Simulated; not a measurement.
# CH8AlNSi2 at 2 levels of theory: results, times and hardware

CH8AlNSi2 (SMILES N=[C]([AlH2])[SiH2][SiH3]) has 13 atoms, and is taken here as neutral and with spin multiplicity 1. A geometry optimisation at the PBE0-D4/def2-TZVP level (221 basis functions) took 2.9 min, on 4 threads of an Arm Neoverse V2. Every run below took under five minutes.

Neighbour distances at the start include: Si–Si 2.36 Å, Si–C 1.92 Å, Al–C 2.00 Å, C–N 1.30 Å. Geometry optimisation, computed with an electronic-structure code. Settings: def2-TZVP (221 functions). PBE0-D4 took 2.9 min on 4 threads of an Arm Neoverse V2. Result: energy −918.63819 hartree, dipole 2.97 D.

Neighbour distances at the start include: Si–Si 2.24 Å, Si–C 1.92 Å, Al–C 1.95 Å, C–N 1.22 Å. Geometry optimisation, run with an electronic-structure code. Settings: def2-SVP (122 functions). PBE-D4 took 22 s on 4 threads of an Arm Neoverse V2. Result: energy −918.13112 hartree, dipole 1.28 D.

The PBE0-D4/def2-TZVP run was launched with `dft run in.yaml --threads 4 --pin off --events-out ev --progress --plain --max-ram 10444MiB`.

Each time is the wall time of a single run on a host shared with other jobs, which makes it rough. The times of the program are those of a development build of December 2026. Unless noted, its times include a search for a lower state from other starts. The results hold for the settings shown, and need not be converged.
